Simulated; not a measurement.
# CH8AlClSi2 at 3 levels of theory: results, times and hardware

CH8AlClSi2 (SMILES [SiH3][CH2][AlH][SiH2]Cl) has 13 atoms, and is taken here as neutral and with spin multiplicity 1. A geometry optimisation at the PBE0/cc-pVDZ level (126 basis functions) took 2.2 min, on 2 threads of an Intel Xeon at 2.8 GHz (Skylake/Cascade Lake). Every run below took under five minutes.

Neighbour distances at the start include: Si–Cl 2.16 Å, Al–Si 2.36 Å, Si–C 1.80 Å, Al–C 1.99 Å. Geometry optimisations, run with an electronic-structure code.
- PBE-D4 (def2-SVP, 126 functions): 56 s on 4 threads of an Arm Neoverse V1; energy −1323.44845 hartree, dipole 1.48 D
- B3LYP (6-31G*, 107 functions): 2.2 min on 2 threads of an Intel Xeon Platinum 8488C (Sapphire Rapids); energy −1324.58022 hartree, dipole 3.27 D
- PBE0 (cc-pVDZ, 126 functions): 2.2 min on 2 threads of an Intel Xeon at 2.8 GHz (Skylake/Cascade Lake); energy −1324.00185 hartree, dipole 2.97 D

No ratio to PBE-D4/def2-SVP is drawn for B3LYP/6-31G* or PBE0/cc-pVDZ, since the runs differ in hardware and settings.

The PBE0/cc-pVDZ run was launched with `dft run input.yaml --threads 2 --pin off --max-ram 3072MiB --backend cpu --events-out ev --progress --plain --runs-dir out`.

Each time is the wall time of a single run on a shared host, where other jobs can slow it. The times of the program are those of a development build of December 2026. Unless noted, its times include a search for a lower state from other starts. Results belong to these settings; their convergence is not shown here.
